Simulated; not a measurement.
# How long does HSE06 take for Si16C16H2O?

The system is a slab of composition Si16C16H2O. A run at the HSE06-D3(BJ) level (35 atoms, 3×2×1 k mesh) took 4.3 min, on 8 threads of an AMD EPYC 7R43 (Zen 3). Every run below took under five minutes.

Cell: 35 atoms, edges of 6.166, 8.720 and 20.124 Å, angles of 90°. Single points, computed with an electronic-structure code. Settings: a 3×2×1 k mesh; no spin polarisation. Each one ran with 8 threads of an AMD EPYC 7R43 (Zen 3).

| Method | Basis | Gap (eV) | Largest force (eV/Å) | Wall time | Notes |
| --- | --- | --- | --- | --- | --- |
| RPBE | PAW, 420 eV | 0.33 | 3.278 | 11 s | also forces |
| revPBE-D3(BJ) | PAW, 420 eV | 0.33 | 3.402 | 9.0 s | also forces |
| r²SCAN+rVV10 | PAW, 500 eV | 0.45 | 3.791 | 2.3 min | also forces |
| HSE06-D3(BJ) | PAW, 420 eV | 0.92 | – | 4.3 min |  |

No ratio to RPBE is drawn for r²SCAN+rVV10 or HSE06-D3(BJ), since the runs differ in settings. From RPBE to HSE06-D3(BJ) the gap goes from 0.33 to 0.92 eV. The forces show that the atoms are well away from equilibrium.

The HSE06-D3(BJ) run was launched with `dft run input.yaml --threads 8 --pin off --max-ram 15360MiB --backend cpu --events-out ev --progress --plain --runs-dir out`.

Times are wall-clock times, each measured once on a shared host, where other jobs can slow it. The times of the program are those of a development build of December 2026. Gaps lie between the cell's highest filled and lowest empty level on the k mesh. Results belong to these settings; their convergence is not shown here.
